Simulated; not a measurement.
# Timings for CH5AlBO: PBE, CCSD(T) and more

CH5AlBO has 9 atoms, and is taken here with a charge of +1 and with spin multiplicity 1. A run at the CCSD(T)/def2-TZVPP level (205 basis functions) took 44 s, on 2 threads of an Arm Neoverse V2.

Neighbour distances include: Al–O 1.89 Å, Al–C 1.86 Å, B–C 1.38 Å, Al–H 1.56 Å. Single points, run with an electronic-structure code. Settings: def2-TZVPP (205 functions). Each one ran with 2 threads of an Arm Neoverse V2.

| Method | Energy (hartree) | Correlation energy (hartree) | HOMO–LUMO gap (eV) | Wall time | Notes |
| --- | --- | --- | --- | --- | --- |
| PBE-D4 | −383.09304 | – | – | 1.9 s |  |
| r²SCAN-D4 | −383.30383 | – | – | 3.5 s |  |
| B3LYP-D4 | −383.45218 | – | – | 2.4 s |  |
| PBE0-D4 | −383.12937 | – | 5.85 | 2.4 s |  |
| ωB97M-V | −383.33658 | – | – | 7.5 s |  |
| CCSD(T) | −382.68891 | −0.61652 | – | 44 s | 8 frozen orbitals |

On like hardware and at like settings, r²SCAN-D4 took about 1.9 times as long as PBE-D4, ωB97M-V about 4.1 times and CCSD(T) about 24 times.

The CCSD(T) run was launched with `dft run in.yaml --threads 2 --pin off --events-out ev --progress --plain --max-ram 4352MiB`.

Times are wall-clock times, each measured once on a host shared with other jobs, which makes it rough. The program was a development build of December 2026, and later builds may differ in speed. Unless noted, its times include a search for a lower state from other starts. Results belong to these settings; their convergence is not shown here.
